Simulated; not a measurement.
# CH2ClF2Si at 2 levels of theory: results, times and hardware

CH2ClF2Si has 7 atoms, and is taken here with a charge of −1 and with spin multiplicity 1. A run at the PBE0/def2-TZVPD level (224 basis functions) needed 2.0 s, on 2 threads of an Intel Xeon 6975P-C (Granite Rapids). Every run below took under a minute.

Neighbour distances: Si–Cl 2.05 Å, Si–F 1.61 Å, Si–C 1.82 Å, C–H 1.10 Å. Single point, computed with an electronic-structure code. Settings: def2-TZVPD (224 functions); no search from other starts. PBE0 took 2.0 s on 2 threads of an Intel Xeon 6975P-C (Granite Rapids). Result: energy −988.50404 hartree.

Another geometry was used too. Neighbour distances: Si–Cl 2.03 Å, Si–F 1.58 Å, Si–C 1.81 Å, C–H 1.08 Å. Single point with forces, computed with an electronic-structure code. Settings: x2c-TZVPPall (205 functions); unrestricted; no search from other starts. B97M-V took 29 s on 4 threads of an Arm Neoverse V1. Result: energy −990.94457 hartree.

The PBE0/def2-TZVPD run was launched with `dft run input.yaml --threads 2 --pin off --max-ram 4350MiB --events-out events.jsonl --progress --plain --runs-dir runs`.

Times are wall-clock times, each measured once on a host shared with other jobs, which makes it rough. The times of the program are those of a development build of December 2026. Results belong to these settings; their convergence is not shown here.
